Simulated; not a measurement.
C2H2AlP at 2 levels of theory: results, times and hardware

C2H2AlP (SMILES [AlH+][CH-]C#P) has 6 atoms, and is taken here as neutral and with spin multiplicity 1. A run at the r²SCAN-D4/def2-SVP level (74 basis functions) took 2.4 s, on 1 thread of an Arm Neoverse V1.

Neighbour distances include: C–P 1.58 Å, Al–C 1.92 Å, C–C 1.38 Å, Al–H 1.59 Å. Single points, run with an electronic-structure code. Each one ran with 1 thread of an Arm Neoverse V1.

Method     Basis                    Energy (hartree)  Wall time  Notes
r²SCAN-D4  def2-SVP (74 functions)  −660.71753        2.4 s      no search from other starts
HF         STO-3G (30 functions)    −651.66655        0.18 s

No cost ratio is given, since the runs differ in settings.

The r²SCAN-D4/def2-SVP run was launched with:
    dft run input.yaml --threads 1 --pin off --max-ram 2610MiB --events-out events.jsonl --progress --plain --runs-dir runs

Each time is the wall time of a single run on a host shared with other jobs, which makes it rough. The program was a development build of December 2026, and later builds may differ in speed. Unless noted, its times include a search for a lower state from other starts. The results hold for the settings shown, and need not be converged.
